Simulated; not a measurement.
# NSO2 at 2 levels of theory: results, times and hardware

NSO2 (SMILES [n-]1[o+]2o[s+]12) has 4 atoms, and is taken here with a charge of +1 and with spin multiplicity 1. A run at the r²SCAN-D4/def2-SVP level (60 basis functions) finished in 2.1 s, on 1 thread of an Intel Xeon at 2.5 GHz (Skylake/Cascade Lake). Every run below took under ten seconds.

Neighbour distances: S–O 1.66 to 2.13 Å, N–S 1.57 Å, O–O 1.38 Å, N–O 1.31 Å. Single points, run with an electronic-structure code. Hardware for each run: 1 thread of an Intel Xeon at 2.5 GHz (Skylake/Cascade Lake).

| Method | Basis | Energy (hartree) | Wall time | Notes |
| --- | --- | --- | --- | --- |
| r²SCAN-D4 | def2-SVP (60 functions) | −602.40199 | 2.1 s | no search from other starts |
| HF | STO-3G (24 functions) | −594.18316 | 0.33 s |  |

No ratio is drawn from the two times, since the runs differ in settings.

The r²SCAN-D4/def2-SVP run was launched with `dft run input.yaml --threads 1 --pin off --max-ram 2610MiB --events-out events.jsonl --progress --plain --runs-dir runs`.

Each time is the wall time of a single run on a host shared with other jobs, which makes it rough. The program was a development build of December 2026, and later builds may differ in speed. Unless noted, its times include a search for a lower state from other starts. Results belong to these settings; their convergence is not shown here.
